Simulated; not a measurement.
# How long does HSE06 take for Zn31CS32?

The system is a supercell of composition Zn31CS32 with a charge of +1 per cell. A run at the HSE06 level (64 atoms, 1×1×1 shifted k mesh) needed 71 s, on one NVIDIA GB300 GPU and 8 threads of an Arm Neoverse V2. Every run below took under five minutes.

Cell: 64 atoms, edges of 10.713 Å, angles of 90°, 19.21 Å³ per atom. Single point with forces, populations and analysis of states, run with an electronic-structure code. Settings: plane waves to 420 eV with PAW; a 1×1×1 shifted k mesh; spin-polarised; symmetry off. HSE06 took 71 s on one NVIDIA GB300 GPU and 8 threads of an Arm Neoverse V2. Result: largest force 0.189 eV/Å.

At one k point in this cell, the results of HSE06 may be off.

Starting cell: 64 atoms, edges of 10.713 Å, angles of 90°, 19.21 Å³ per atom. Its atoms' positions may differ from those above. Relaxation of the atoms, computed with an electronic-structure code. Further output: populations. Settings: plane waves to 420 eV with PAW; a 1×1×1 shifted k mesh; spin-polarised; symmetry off. PBEsol took 27 s on one NVIDIA GB300 GPU and 8 threads of an Arm Neoverse V2. Result: gap 0.75 eV, net moment 1.00 μB.

The HSE06 run was launched with `dft run in.yaml --threads 8 --pin off --max-ram 118750MiB --runs-dir r --events-out ev --progress --plain --backend cuda --devices 0,`.

Times are wall-clock times, each measured once on a shared host, where other jobs can slow it. Other jobs may have used the GPU too. The times of the program are those of a development build of December 2026. With spin, its times can include a search for a lower state. Gaps lie between the cell's highest filled and lowest empty level on the k mesh. Some runs may not have reached the lowest state. The results hold for the settings shown, and need not be converged.
